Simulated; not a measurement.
# Li3Sn at 9 levels of theory: results, times and hardware

Li3Sn has 4 atoms, and is taken here with a charge of +1 and with spin multiplicity 5, which need not be its ground state. A run at the CCSD(T)/def2-TZVPP level (107 basis functions) took 7.0 s, on 4 threads of an Arm Neoverse V1, building on an earlier run. Every run below took under ten seconds.

Neighbour distances: Li–Sn 2.71 to 2.81 Å. No bond of normal length joins Li2Sn and Li, which come within 3.32 Å. Single points, run with an electronic-structure code. Settings: unrestricted; no search from other starts; core potential; started from an earlier run. Hardware for each run: 4 threads of an Arm Neoverse V1.

| Method | Basis | Energy (hartree) | Correlation energy (hartree) | Wall time | Notes |
| --- | --- | --- | --- | --- | --- |
| BLYP-D4 | def2-TZVP (92 functions) | −236.58322 | – | 1.0 s |  |
| PBE-D4 | def2-TZVP (92 functions) | −236.57009 | – | 1.0 s |  |
| r²SCAN-D4 | def2-TZVP (92 functions) | −236.71511 | – | 2.3 s |  |
| BHLYP-D4 | def2-TZVP (92 functions) | −236.57317 | – | 1.1 s |  |
| r²SCANh-D4 | def2-TZVP (92 functions) | −236.70421 | – | 2.4 s |  |
| ωB97X-V | def2-TZVP (92 functions) | −236.59196 | – | 5.0 s |  |
| MP2 | def2-TZVP (92 functions) | −235.93690 | −0.37527 | 0.65 s | 4 frozen orbitals |
| RPA@PBE | def2-TZVP (92 functions) | −236.14571 | −0.60212 | 1.7 s | 4 frozen orbitals |
| CCSD(T) | def2-TZVPP (107 functions) | −235.95641 | −0.39243 | 7.0 s | 4 frozen orbitals |

No ratio to PBE-D4/def2-TZVP is drawn for the higher levels, because of different settings or a start from an earlier run.

The CCSD(T)/def2-TZVPP run was launched with `dft run in.yaml --threads 4 --pin off --events-out ev --progress --plain --max-ram 3916MiB`.

Each time is the wall time of a single run on a host shared with other jobs, which makes it rough. The times of the program are those of a development build of December 2026. Results belong to these settings; their convergence is not shown here.
